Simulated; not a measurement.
# What PBE and PBE0 cost for ZrSiNH4F3

ZrSiNH4F3 has 10 atoms, and is taken here with a charge of −1 and with spin multiplicity 2. A run at the PBE0-D4/def2-TZVPD level (276 basis functions) finished in 19 s, on 4 threads of an Arm Neoverse V1.

Neighbour distances include: Zr–Si 3.33 Å, Zr–F 1.90 to 1.91 Å, Zr–N 2.03 Å, Si–N 1.75 Å. Single points, run with an electronic-structure code. Settings: def2-TZVPD (276 functions); unrestricted; no search from other starts; core potential. Each run used 4 threads of an Arm Neoverse V1.

| Method | Energy (hartree) | Wall time | Notes |
| --- | --- | --- | --- |
| PBE-D4 | −693.24529 | 9.5 s | started from an earlier run |
| r²SCAN-D4 | −693.56885 | 19 s | started from an earlier run |
| PBE0-D4 | −693.23472 | 19 s |  |

No ratio to PBE-D4 is drawn for r²SCAN-D4 or PBE0-D4, because of different settings or a start from an earlier run. The highest filled level lies above zero in at least one run, where the extra charge is then held only by the finite basis.

The PBE0-D4 run was launched with `dft run in.yaml --threads 4 --pin off --events-out ev --progress --plain --max-ram 4787MiB`.

Times are wall-clock times, each measured once on a shared host, where other jobs can slow it. The times of the program are those of a development build of December 2026. The results hold for the settings shown, and need not be converged.
